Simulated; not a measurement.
# The cost of calculations on Ga6GeTe

The system is a crystal of composition Ga6GeTe. A run at the r²SCAN level (8 atoms, 8×8×4 k mesh) finished in 60 s, on 1 thread of an Arm Neoverse V2. Every run below took under five minutes.

Cell: 8 atoms, space group P4/mmm, edges of 4.335, 4.335 and 9.069 Å, angles of 90°, 21.30 Å³ per atom. Single points with forces and stress, computed with an electronic-structure code. Settings: no spin polarisation. Hardware for each run: 1 thread of an Arm Neoverse V2.
- PBE (plane waves to 420 eV with PAW; 6×6×4 mesh): 21 s; no gap, pressure 0.1 GPa, largest force 0.005 eV/Å
- r²SCAN (plane waves to 500 eV with PAW; 8×8×4 mesh): 60 s; no gap, pressure −1.7 GPa, largest force 0.125 eV/Å

No ratio is drawn from the two times, since the runs differ in settings.

The r²SCAN run was launched with `dft run input.yaml --threads 1 --pin off --max-ram 2560MiB --backend cpu --events-out ev --progress --plain --runs-dir out`.

Times are wall-clock times, each measured once on a host shared with other jobs, which makes it rough. The times of the program are those of a development build of December 2026. Results belong to these settings; their convergence is not shown here.
